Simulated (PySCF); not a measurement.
# How long does PBE0 take for C7H15B?

C7H15B (SMILES CC1BCCCC1C) has 23 atoms, and is taken here as neutral and with spin multiplicity 1. An NMR calculation at the PBE0/pcSseg-1 level (211 basis functions) finished in 66 s in PySCF, on 1 thread of an Intel Xeon at 2.7 GHz.

Neighbour distances: C–C 1.52 to 1.54 Å, B–C 1.56 to 1.57 Å, C–H 1.10 to 1.11 Å, B–H 1.22 Å. NMR calculations, computed with PySCF 2.14.0 (with in-house routines). Settings: pcSseg-1 (211 functions); density fitting. Each one ran with 1 thread of an Intel Xeon at 2.7 GHz.

| Method | Mean C shielding (ppm) | Mean H shielding (ppm) | HOMO–LUMO gap (eV) | Wall time | Notes |
| --- | --- | --- | --- | --- | --- |
| PBE0 | 158.5 | 29.67 | 7.03 | 66 s | also field gradients |
| ωB97X-D | 159.4 | 29.85 | 10.81 | 65 s |  |

No cost ratio is given, since the runs differ in settings.

Times are wall-clock times, each measured once on a shared host, where other jobs can slow it. The results hold for the settings shown, and need not be converged.
